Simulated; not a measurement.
# C2NSi: results and run times by method

C2NSi (SMILES [C-]#CN=[Si]) has 4 atoms, and is taken here with a charge of −1 and with spin multiplicity 3, which need not be its ground state. A run at the r²SCAN-D4/def2-SVPD level (84 basis functions) took 3.6 s, on 2 threads of an Arm Neoverse V1. Every run below took under ten seconds.

Neighbour distances: Si–N 1.69 Å, C–N 1.29 Å, C–C 1.27 Å. Single points, run with an electronic-structure code. Settings: unrestricted. Each one ran with 2 threads of an Arm Neoverse V1.

| Method | Basis | Energy (hartree) | Wall time | Notes |
| --- | --- | --- | --- | --- |
| r²SCAN-D4 | def2-SVPD (84 functions) | −420.02935 | 3.6 s | no search from other starts |
| HF | STO-3G (24 functions) | −413.76736 | 0.64 s |  |

No cost ratio is given, since the runs differ in settings. ⟨S²⟩ of the unrestricted determinant reaches 2.52, against 2.00 for a pure spin state.

The r²SCAN-D4/def2-SVPD run was launched with `dft run input.yaml --threads 2 --pin off --max-ram 4350MiB --events-out events.jsonl --progress --plain --runs-dir runs`.

Times are wall-clock times, each measured once on a shared host, where other jobs can slow it. The program was a development build of December 2026, and later builds may differ in speed. Unless noted, its times include a search for a lower state from other starts. The results hold for the settings shown, and need not be converged.
